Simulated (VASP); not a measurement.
UCeO4: results and run times by method

The system is a crystal of composition UCeO4. A run at the r²SCAN level (6 atoms, 4×4×2 k mesh) needed 6.2 min in VASP, with 1 MPI rank on an Intel Xeon Platinum 8488C (Sapphire Rapids).

Cell: 6 atoms, space group P4/mmm, edges of 3.843, 3.837 and 5.480 Å, angles of 90°, 13.47 Å³ per atom. Single points with forces and stress, run with VASP 6.6.1. Settings: a 4×4×2 k mesh; no spin polarisation. Hardware for each run: 1 MPI rank on an Intel Xeon Platinum 8488C (Sapphire Rapids).

Method  Basis                   Gap (eV)  Pressure (GPa)  Largest force (eV/Å)  Wall time  Notes
PBE     PAW (Ce, O, U), 600 eV  none      −2.3            0.209                 95 s       also fields on a grid
r²SCAN  PAW (Ce, O, U), 800 eV  none      −4.5            0.216                 6.2 min

No cost ratio is given, since the runs differ in settings. The time of r²SCAN includes a first step with PBE, which took 2.6 min.

Each step of the r²SCAN run was launched with:
    mpirun -np 1 vasp_std > vasp.out

Times are wall-clock times, each measured once on a shared host, where other jobs can slow it. The 4×4×2 mesh is coarse, and a denser one would cost more. The results hold for the settings shown, and need not be converged.
